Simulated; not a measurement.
The cost of calculations on C3H6BClS

C3H6BClS (SMILES CB(C=S)CCl) has 12 atoms, and is taken here as neutral and with spin multiplicity 1. A run at the CCSD(T)/def2-TZVPP level (292 basis functions) needed 6.1 min, on 4 threads of an Arm Neoverse V2. Every run below took under ten minutes.

Neighbour distances: C–Cl 1.81 Å, C–S 1.62 Å, B–C 1.55 to 1.58 Å, C–H 1.09 to 1.10 Å. Single points, computed with an electronic-structure code. Each run used 4 threads of an Arm Neoverse V2.

Method     Basis                       Energy (hartree)  Correlation energy (hartree)  HOMO–LUMO gap (eV)  Dipole (D)  Wall time  Notes
LDA        def2-TZVPP (292 functions)  −996.98486        –                             1.94                –           1.9 s
BLYP-D4    def2-TZVPP (292 functions)  −1001.18067       –                             2.05                –           3.1 s
B97M-V     def2-TZVPP (292 functions)  −1001.03158       –                             2.46                –           13 s
r²SCAN-D4  def2-TZVPP (292 functions)  −1001.08956       –                             2.33                0.87        7.5 s      also forces
HSE06-D4   def2-TZVPP (292 functions)  −1000.74651       –                             3.35                –           5.0 s
LC-ωPBE    def2-TZVPP (292 functions)  −1000.88413       –                             9.10                –           3.9 s
PBE0-D4    def2-TZVPP (292 functions)  −1000.77106       –                             4.13                –           4.8 s
PBE-QIDH   def2-TZVPP (292 functions)  −1000.56909       –                             –                   –           11 s       14 frozen orbitals
MP2        def2-QZVPP (548 functions)  −999.93328        −1.03274                      –                   –           40 s       14 frozen orbitals
RPA@PBE    def2-TZVPP (292 functions)  −1000.41552       −1.61303                      –                   –           9.0 s      14 frozen orbitals
CCSD(T)    def2-TZVPP (292 functions)  −999.94273        −1.07222                      –                   –           6.1 min    14 frozen orbitals

At the same numerical settings on the same kind of machine, PBE-QIDH/def2-TZVPP took about 5.5 times as long as LDA/def2-TZVPP, RPA@PBE/def2-TZVPP about 4.7 times and CCSD(T)/def2-TZVPP about 190 times. No ratio to LDA/def2-TZVPP is drawn for r²SCAN-D4/def2-TZVPP or MP2/def2-QZVPP, since the runs differ in settings.

Each time is the wall time of a single run on a host shared with other jobs, which makes it rough. The program was a development build of December 2026, and later builds may differ in speed. Unless noted, its times include a search for a lower state from other starts. Results belong to these settings; their convergence is not shown here.
